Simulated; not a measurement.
# Ga3N3 at 3 levels of theory: results, times and hardware

Ga3N3 has 6 atoms, and is taken here with a charge of −1 and with spin multiplicity 2. A run at the PBE-QIDH/def2-TZVPD level (273 basis functions) needed 45 s, on 4 threads of an Arm Neoverse N1, building on an earlier run. Every run below took under a minute.

Neighbour distances: Ga–Ga 2.60 Å, Ga–N 1.83 Å. Single points, run with an electronic-structure code. Settings: def2-TZVPD (273 functions); unrestricted; no search from other starts. Each one ran with 4 threads of an Arm Neoverse N1.
- PBE-D4 (started from an earlier run): 18 s; energy −5937.86156 hartree
- PBE0-D4: 47 s; energy −5937.93644 hartree
- PBE-QIDH (30 frozen orbitals; started from an earlier run): 45 s; energy −5936.89751 hartree

No ratio to PBE-D4 is drawn for PBE0-D4 or PBE-QIDH, because of different settings or a start from an earlier run.

The PBE-QIDH run was launched with `dft run in.yaml --threads 4 --pin off --events-out ev --progress --plain --max-ram 4787MiB`.

Times are wall-clock times, each measured once on a host shared with other jobs, which makes it rough. The times of the program are those of a development build of December 2026. The results hold for the settings shown, and need not be converged.
